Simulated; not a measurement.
How long does RPA@PBE take for Ru3H?

Ru3H has 4 atoms, and is taken here as neutral and with spin multiplicity 4, which need not be its ground state. A run at the RPA@PBE/def2-TZVP level (126 basis functions) needed 4.1 s, on 4 threads of an Arm Neoverse V2, building on an earlier run. Every run below took under a minute.

Neighbour distances: Ru–Ru 2.21 to 2.52 Å, Ru–H 1.56 Å. Single points, computed with an electronic-structure code. Settings: def2-TZVP (126 functions); unrestricted; no search from other starts; core potential; started from an earlier run. Each one ran with 4 threads of an Arm Neoverse V2.

Method        Energy (hartree)  Correlation energy (hartree)  Wall time  Notes
PBE-D4        −285.32306        –                             2.8 s
B97M-V        −285.18003        –                             30 s
r²SCAN-D4     −285.33422        –                             15 s
B3LYP-D4      −285.29886        –                             8.0 s
CAM-B3LYP-D4  −285.01231        –                             11 s
r²SCANh-D4    −285.25353        –                             17 s
RPA@PBE       −284.63877        −2.12209                      4.1 s      no frozen orbitals

No ratio to PBE-D4 is drawn for the higher levels, because of a start from an earlier run. ⟨S²⟩ of the unrestricted determinant reaches 5.22, against 3.75 for a pure spin state.

The RPA@PBE run was launched with:
    dft run in.yaml --threads 4 --pin off --events-out ev --progress --plain --max-ram 3916MiB

Each time is the wall time of a single run on a shared host, where other jobs can slow it. The program was a development build of December 2026, and later builds may differ in speed. The results hold for the settings shown, and need not be converged.
